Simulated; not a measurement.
# What r²SCAN and CCSD(T) cost for C5H10Si2

C5H10Si2 (SMILES C[Si]1([SiH3])C=CC=C1) has 17 atoms, and is taken here as neutral and with spin multiplicity 1. A run at the CCSD(T)/def2-SVP level (156 basis functions) took 85 s, on 2 threads of an Intel Xeon at 2.5 GHz (Skylake/Cascade Lake). Every run below took under five minutes.

Neighbour distances include: Si–Si 2.35 Å, Si–C 1.88 to 1.89 Å, C–C 1.35 to 1.48 Å, Si–H 1.49 to 1.50 Å. Single points, run with an electronic-structure code. Each one ran with 2 threads of an Intel Xeon at 2.5 GHz (Skylake/Cascade Lake).
- MP2 (def2-TZVPP, 379 functions; 15 frozen orbitals): 58 s; energy −774.14954 hartree, correlation energy −1.05545 hartree
- CCSD(T) (def2-SVP, 156 functions; 15 frozen orbitals): 85 s; energy −773.65518 hartree, correlation energy −0.97928 hartree

No cost ratio is given, since the runs differ in settings.

Another geometry was used too. Neighbour distances include: Si–Si 2.32 Å, Si–C 1.89 to 1.91 Å, C–C 1.34 to 1.45 Å, Si–H 1.46 to 1.47 Å. Single point, computed with an electronic-structure code. Settings: def2-SVP (156 functions); no search from other starts. r²SCAN-D4 took 6.6 s on 2 threads of an Intel Xeon at 2.5 GHz (Skylake/Cascade Lake). Result: energy −775.00665 hartree, HOMO–LUMO gap 3.56 eV.

The CCSD(T)/def2-SVP run was launched with `dft run input.yaml --threads 2 --pin off --max-ram 5220MiB --events-out events.jsonl --progress --plain --runs-dir runs`.

Each time is the wall time of a single run on a shared host, where other jobs can slow it. The times of the program are those of a development build of December 2026. Unless noted, its times include a search for a lower state from other starts. The results hold for the settings shown, and need not be converged.
